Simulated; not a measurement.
# The cost of calculations on Si2H8O2

Si2H8O2 has 12 atoms, and is taken here as neutral and with spin multiplicity 1. A geometry optimisation at the B3LYP-D4/def2-SVP level (104 basis functions) finished in 29 s, on 2 threads of an Arm Neoverse V2. Every run below took under a minute.

Neighbour distances at the start include: Si–Si 2.26 Å, Si–O 1.67 Å, Si–H 1.49 to 1.50 Å, O–H 0.96 to 0.97 Å. No bond of normal length joins Si2H6O2 and H2, which come within 2.32 Å. Geometry optimisation, computed with an electronic-structure code. Settings: def2-SVP (104 functions). B3LYP-D4 took 29 s on 2 threads of an Arm Neoverse V2. Result: energy −734.04122 hartree, dipole 1.82 D.

Neighbour distances at the start include: Si–Si 2.37 Å, Si–O 1.69 Å, Si–H 1.51 Å, O–H 0.97 Å. No bond of normal length joins Si2H6O2 and H2, which come within 2.22 Å. Geometry optimisation, computed with an electronic-structure code. Settings: def2-SVP (104 functions). revPBE took 29 s on 2 threads of an Intel Xeon Platinum 8488C (Sapphire Rapids). Result: energy −733.81076 hartree, dipole 0.97 D.

The B3LYP-D4 run was launched with `dft run input.yaml --threads 2 --pin off --max-ram 3072MiB --backend cpu --events-out ev --progress --plain --runs-dir out`.

Each time is the wall time of a single run on a shared host, where other jobs can slow it. The program was a development build of December 2026, and later builds may differ in speed. Unless noted, its times include a search for a lower state from other starts. Results belong to these settings; their convergence is not shown here.
